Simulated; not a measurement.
# Timings for C5H6GeN2: r²SCAN, CCSD(T) and more

C5H6GeN2 (SMILES C#Cc1[nH]nc[c]1[GeH3]) has 14 atoms, and is taken here as neutral and with spin multiplicity 1. A run at the CCSD(T)/def2-SVP level (160 basis functions) finished in 2.3 min, on 2 threads of an Arm Neoverse V2. Every run below took under five minutes.

Neighbour distances include: Ge–C 1.94 Å, N–N 1.33 Å, C–N 1.33 to 1.37 Å, C–C 1.21 to 1.42 Å. Single points, computed with an electronic-structure code. Hardware for each run: 2 threads of an Arm Neoverse V2.
- MP2 (def2-TZVPP, 349 functions; 16 frozen orbitals): 30 s; energy −2378.54505 hartree, correlation energy −1.43934 hartree
- CCSD(T) (def2-SVP, 160 functions; 16 frozen orbitals): 2.3 min; energy −2377.79043 hartree, correlation energy −1.28587 hartree

No cost ratio is given, since the runs differ in settings.

Another geometry was used too. Neighbour distances include: Ge–C 1.93 Å, N–N 1.33 Å, C–N 1.32 to 1.36 Å, C–C 1.20 to 1.41 Å. Single point, run with an electronic-structure code. Settings: def2-SVP (160 functions); no search from other starts. r²SCAN-D4 took 4.5 s on 2 threads of an Arm Neoverse V2. Result: energy −2379.88988 hartree, HOMO–LUMO gap 4.53 eV.

The CCSD(T)/def2-SVP run was launched with `dft run input.yaml --threads 2 --pin off --max-ram 5220MiB --events-out events.jsonl --progress --plain --runs-dir runs`.

Times are wall-clock times, each measured once on a host shared with other jobs, which makes it rough. The program was a development build of December 2026, and later builds may differ in speed. Unless noted, its times include a search for a lower state from other starts. The results hold for the settings shown, and need not be converged.
